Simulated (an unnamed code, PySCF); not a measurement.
# C2H11BSi2: results and run times by method

C2H11BSi2 (SMILES B[SiH](C)C[SiH3]) has 16 atoms, and is taken here as neutral and with spin multiplicity 1. A run at the CCSD(T)/def2-SVP level (133 basis functions) finished in 7.8 s in the unnamed code, on 2 threads of an Intel Xeon 6975P-C (Granite Rapids).

Neighbour distances include: Si–C 1.89 to 1.90 Å, B–Si 2.02 Å, Si–H 1.49 to 1.51 Å, C–H 1.10 Å. Single points, computed with the unnamed code. Each run used 2 threads of an Intel Xeon 6975P-C (Granite Rapids).
- MP2 (def2-TZVPP, 331 functions; 13 frozen orbitals): 6.9 s; energy −685.44182 hartree, correlation energy −0.70969 hartree
- CCSD(T) (def2-SVP, 133 functions; 13 frozen orbitals): 7.8 s; energy −685.09027 hartree, correlation energy −0.67849 hartree

No cost ratio is given, since the runs differ in settings.

Another geometry was used too. Neighbour distances include: Si–C 1.90 to 1.93 Å, B–Si 1.96 Å, Si–H 1.46 to 1.48 Å, C–H 1.09 Å. NMR calculation with field gradients, computed with PySCF 2.14.0 (with in-house routines). Settings: pcSseg-1 (154 functions); density fitting; PBE0. Result: mean C shielding 197.2 ppm, mean H shielding 28.30 ppm, HOMO–LUMO gap 5.55 eV.

Another geometry was used too. Neighbour distances include: Si–C 1.89 to 1.92 Å, B–Si 1.96 Å, Si–H 1.46 to 1.48 Å, C–H 1.09 Å. Single point, computed with the unnamed code. Settings: def2-SVP (133 functions); no search from other starts. r²SCAN-D4 took 1.9 s on 2 threads of an Intel Xeon 6975P-C (Granite Rapids). Result: energy −686.24343 hartree, HOMO–LUMO gap 4.10 eV.

The CCSD(T)/def2-SVP run was launched with `dft run input.yaml --threads 2 --pin off --max-ram 5220MiB --events-out events.jsonl --progress --plain --runs-dir runs`.

Each time is the wall time of a single run on a shared host, where other jobs can slow it. The times of the unnamed code are those of a development build of December 2026. Unless noted, its times include a search for a lower state from other starts. Results belong to these settings; their convergence is not shown here.
